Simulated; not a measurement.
What r²SCAN and CCSD(T) cost for CH5GeNOSi

CH5GeNOSi (SMILES N#[C][GeH2][SiH2]O) has 10 atoms, and is taken here as neutral and with spin multiplicity 1. A run at the CCSD(T)/def2-SVP level (117 basis functions) needed 41 s, on 2 threads of an Intel Xeon at 2.5 GHz (Skylake/Cascade Lake). Every run below took under a minute.

Neighbour distances include: Ge–Si 2.39 Å, Ge–C 1.93 Å, Si–O 1.67 Å, C–N 1.17 Å. Single points, computed with an electronic-structure code. Each run used 2 threads of an Intel Xeon at 2.5 GHz (Skylake/Cascade Lake).

Method   Basis                       Energy (hartree)  Correlation energy (hartree)  Wall time  Notes
MP2      def2-TZVPP (253 functions)  −2535.47237       −0.95728                      33 s       17 frozen orbitals
CCSD(T)  def2-SVP (117 functions)    −2534.78431       −0.85104                      41 s       17 frozen orbitals

No ratio is drawn from the two times, since the runs differ in settings.

Another geometry was used too. Neighbour distances include: Ge–Si 2.35 Å, Ge–C 1.92 Å, Si–O 1.62 Å, C–N 1.15 Å. Single point, run with an electronic-structure code. Settings: def2-SVP (117 functions); no search from other starts. r²SCAN-D4 took 6.8 s on 2 threads of an Intel Xeon at 2.5 GHz (Skylake/Cascade Lake). Result: energy −2536.98928 hartree, HOMO–LUMO gap 6.15 eV.

The CCSD(T)/def2-SVP run was launched with:
    dft run input.yaml --threads 2 --pin off --max-ram 5220MiB --events-out events.jsonl --progress --plain --runs-dir runs

Times are wall-clock times, each measured once on a host shared with other jobs, which makes it rough. The times of the program are those of a development build of December 2026. Unless noted, its times include a search for a lower state from other starts. Results belong to these settings; their convergence is not shown here.
